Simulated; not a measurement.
# What PBEsol and revPBE0 cost for C2H5ClFIn

C2H5ClFIn has 10 atoms, and is taken here with a charge of −1 and with spin multiplicity 2. A run at the revPBE0-D4/def2-TZVPD level (261 basis functions) needed 35 s, on 4 threads of an Arm Neoverse V2. Every run below took under a minute.

Neighbour distances include: In–Cl 2.32 Å, In–F 1.95 Å, In–C 2.14 Å, C–C 1.52 Å. Single points, run with an electronic-structure code. Hardware for each run: 4 threads of an Arm Neoverse V2.
- PBEsol (STO-3G, 56 functions; restricted open-shell; no search from other starts): 0.40 s; energy −6311.73792 hartree
- revPBE0-D4 (def2-TZVPD, 261 functions; unrestricted; core potential; also forces): 35 s; energy −829.48325 hartree

No cost ratio is given, since the runs differ in settings.

The revPBE0-D4/def2-TZVPD run was launched with `dft run in.yaml --threads 4 --pin off --events-out ev --progress --plain --max-ram 10444MiB`.

Each time is the wall time of a single run on a host shared with other jobs, which makes it rough. The program was a development build of December 2026, and later builds may differ in speed. Unless noted, its times include a search for a lower state from other starts. Results belong to these settings; their convergence is not shown here.
